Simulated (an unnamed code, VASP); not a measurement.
# Hf2PbN4 at 2 levels of theory: results, times and hardware

The system is a crystal of composition Hf2PbN4. A relaxation of cell and atoms at the r²SCAN+rVV10 level (7 atoms, 6×6×6 k mesh) finished in 1.7 h in VASP, with 1 MPI rank on an Intel Xeon.

Starting cell: 7 atoms, space group I-4, edges of 6.025 Å, angles of 130.9°, 130.9° and 71.9°, 17.44 Å³ per atom. Relaxation of cell and atoms, computed with VASP 6.6.1. Settings: plane waves to 660 eV with PAW (Hf_pv, N, Pb_d); a 6×6×6 k mesh; no spin polarisation. r²SCAN+rVV10 took 1.7 h with 1 MPI rank on an Intel Xeon. Result: relaxed volume 17.40 Å³/atom, gap 1.15 eV.

The time of r²SCAN+rVV10 includes a first relaxation with PBE, which took 20 min.

Starting cell: 7 atoms, space group I-4, edges of 5.569 Å, angles of 131°, 131° and 71.8°, 13.75 Å³ per atom. Relaxation of cell and atoms, run with the unnamed code. Settings: plane waves to 420 eV with PAW; a 6×6×6 k mesh; no spin polarisation; PBEsol. Result: relaxed volume 17.44 Å³/atom, gap 0.83 eV.

Each step of the r²SCAN+rVV10 run was launched with `mpirun -np 1 vasp_std > vasp.out`.

Each time is the wall time of a single run on a shared host, where other jobs can slow it. The unnamed code was a development build of December 2026. Gaps are read on the k mesh, which can miss the band edges. The results hold for the settings shown, and need not be converged.
